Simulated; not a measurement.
# The cost of calculations on C2H10SeSi2

C2H10SeSi2 (SMILES CC[SiH2][Se][SiH3]) has 15 atoms, and is taken here as neutral and with spin multiplicity 1. A run at the CCSD(T)/def2-SVP level (146 basis functions) took 38 s, on 2 threads of an Intel Xeon at 2.7 GHz.

Neighbour distances include: Si–Se 2.28 to 2.30 Å, Si–C 1.88 Å, C–C 1.52 Å, Si–H 1.49 Å. Single points, computed with an electronic-structure code. Each run used 2 threads of an Intel Xeon at 2.7 GHz.

| Method | Basis | Energy (hartree) | Correlation energy (hartree) | Wall time | Notes |
| --- | --- | --- | --- | --- | --- |
| MP2 | def2-TZVPP (334 functions) | −3060.26137 | −0.88513 | 22 s | 21 frozen orbitals |
| CCSD(T) | def2-SVP (146 functions) | −3059.60931 | −0.82387 | 38 s | 21 frozen orbitals |

No ratio is drawn from the two times, since the runs differ in settings.

Another geometry was used too. Neighbour distances include: Si–Se 2.28 to 2.30 Å, Si–C 1.91 Å, C–C 1.52 Å, Si–H 1.45 to 1.46 Å. Single point, computed with an electronic-structure code. Settings: def2-SVP (146 functions); no search from other starts. r²SCAN-D4 took 3.6 s on 2 threads of an Intel Xeon at 2.7 GHz. Result: energy −3062.17199 hartree.

The CCSD(T)/def2-SVP run was launched with `dft run input.yaml --threads 2 --pin off --max-ram 5220MiB --events-out events.jsonl --progress --plain --runs-dir runs`.

Times are wall-clock times, each measured once on a shared host, where other jobs can slow it. The times of the program are those of a development build of December 2026. Unless noted, its times include a search for a lower state from other starts. The results hold for the settings shown, and need not be converged.
